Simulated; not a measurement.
# Si2H at 9 levels of theory: results, times and hardware

Si2H has 3 atoms, and is taken here with a charge of +1 and with spin multiplicity 1. A run at the CCSD(T)/def2-TZVPP level (98 basis functions) took 3.7 s, on 4 threads of an Arm Neoverse V1, building on an earlier run. Every run below took under ten seconds.

Neighbour distances: Si–Si 2.27 Å, Si–H 1.49 Å. Single points, computed with an electronic-structure code. Settings: no search from other starts; started from an earlier run. Hardware for each run: 4 threads of an Arm Neoverse V1.

| Method | Basis | Energy (hartree) | Correlation energy (hartree) | HOMO–LUMO gap (eV) | Wall time | Notes |
| --- | --- | --- | --- | --- | --- | --- |
| PBE-D4 | def2-TZVP (80 functions) | −578.86050 | – | – | 2.1 s | also forces |
| r²SCAN-D4 | def2-TZVP (80 functions) | −579.08591 | – | – | 8.0 s |  |
| HF | def2-TZVP (80 functions) | −578.03919 | – | 6.51 | 1.2 s |  |
| B3LYP-D4 | def2-TZVP (80 functions) | −579.19670 | – | 1.01 | 1.4 s |  |
| r²SCANh-D4 | def2-TZVP (80 functions) | −579.08107 | – | 0.54 | 7.5 s |  |
| ωB97X-V | def2-TZVP (80 functions) | −579.04483 | – | 5.68 | 3.1 s |  |
| B2PLYP | def2-TZVP (80 functions) | −578.91116 | – | – | 2.6 s | 10 frozen orbitals |
| MP2 | def2-TZVP (80 functions) | −578.20598 | −0.16677 | – | 1.1 s | 10 frozen orbitals |
| CCSD(T) | def2-TZVPP (98 functions) | −578.26032 | −0.22078 | – | 3.7 s | 10 frozen orbitals |

No ratio to PBE-D4/def2-TZVP is drawn for the higher levels, since the runs differ in settings.

The CCSD(T)/def2-TZVPP run was launched with `dft run in.yaml --threads 4 --pin off --events-out ev --progress --plain --max-ram 3916MiB`.

Times are wall-clock times, each measured once on a shared host, where other jobs can slow it. The times of the program are those of a development build of December 2026. Results belong to these settings; their convergence is not shown here.
